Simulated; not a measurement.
# How long does CCSD(T) take for CH4BBrO?

CH4BBrO (SMILES CB(O)Br) has 8 atoms, and is taken here as neutral and with spin multiplicity 1. A run at the CCSD(T)/cc-pVDZ level (89 basis functions) took 34 s, on 1 thread of an Arm Neoverse V1. Every run below took under a minute.

Neighbour distances include: B–Br 1.96 Å, B–O 1.34 Å, B–C 1.55 Å, O–H 0.96 Å. Single points, computed with an electronic-structure code. Settings: cc-pVDZ (89 functions). Hardware for each run: 1 thread of an Arm Neoverse V1.

| Method | Energy (hartree) | Correlation energy (hartree) | HOMO–LUMO gap (eV) | Wall time | Notes |
| --- | --- | --- | --- | --- | --- |
| PBE | −2714.25833 | – | 5.98 | 8.7 s |  |
| revPBE | −2714.55908 | – | 6.02 | 8.7 s |  |
| r²SCAN | −2714.73576 | – | 6.69 | 18 s |  |
| HF | −2712.25107 | – | 15.24 | 4.2 s |  |
| B3LYP | −2714.85881 | – | 7.83 | 11 s |  |
| PBE0 | −2714.36716 | – | 8.33 | 10 s |  |
| ωB97X | −2714.82117 | – | 13.05 | 35 s |  |
| MP2 | −2712.79405 | −0.54298 | – | 4.8 s | 12 frozen orbitals |
| CCSD(T) | −2712.84325 | −0.59217 | – | 34 s | 12 frozen orbitals |

At the same numerical settings on the same kind of machine, r²SCAN took about 2.1 times as long as PBE, PBE0 about 1.2 times and MP2 about 0.55 times. A ratio under one can come from fewer iterations or a quieter host. No ratio to PBE is drawn for CCSD(T), since the runs differ in settings. MP2 gives 92 % of the correlation energy of CCSD(T).

The CCSD(T) run was launched with `dft run input.yaml --threads 1 --pin off --max-ram 2610MiB --events-out events.jsonl --progress --plain --runs-dir runs`.

Times are wall-clock times, each measured once on a host shared with other jobs, which makes it rough. The times of the program are those of a development build of December 2026. Unless noted, its times include a search for a lower state from other starts. The results hold for the settings shown, and need not be converged.
